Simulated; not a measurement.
# The cost of calculations on C4H10AlB

C4H10AlB has 16 atoms, and is taken here as neutral and with spin multiplicity 1. A run at the CCSD(T)/def2-SVP level (138 basis functions) took 17 s, on 4 threads of an Arm Neoverse V1. Every run below took under a minute.

Neighbour distances include: Al–C 1.97 to 2.27 Å, Al–B 2.16 Å, C–C 1.53 to 1.54 Å, B–C 1.48 Å. Single points, run with an electronic-structure code. Each one ran with 4 threads of an Arm Neoverse V1.
- PBE0 (def2-SVPD, 204 functions; also forces): 5.4 s; energy −425.16208 hartree, HOMO–LUMO gap 5.72 eV, dipole 1.45 D
- MP2 (def2-TZVPP, 337 functions; 10 frozen orbitals): 9.0 s; energy −424.81592 hartree, correlation energy −0.88317 hartree
- CCSD(T) (def2-SVP, 138 functions; 10 frozen orbitals): 17 s; energy −424.48092 hartree, correlation energy −0.82604 hartree

No ratio to PBE0/def2-SVPD is drawn for MP2/def2-TZVPP or CCSD(T)/def2-SVP, since the runs differ in settings.

Another geometry was used too. Neighbour distances include: Al–C 2.00 to 2.07 Å, Al–B 2.35 Å, C–C 1.53 to 1.55 Å, B–C 1.51 Å. Single point, computed with an electronic-structure code. Settings: def2-SVP (138 functions); no search from other starts. r²SCAN-D4 took 2.2 s on 4 threads of an Arm Neoverse V1. Result: energy −425.33931 hartree.

The CCSD(T)/def2-SVP run was launched with `dft run input.yaml --threads 4 --pin off --max-ram 7830MiB --events-out events.jsonl --progress --plain --runs-dir runs`.

Each time is the wall time of a single run on a host shared with other jobs, which makes it rough. The program was a development build of December 2026, and later builds may differ in speed. Unless noted, its times include a search for a lower state from other starts. Results belong to these settings; their convergence is not shown here.
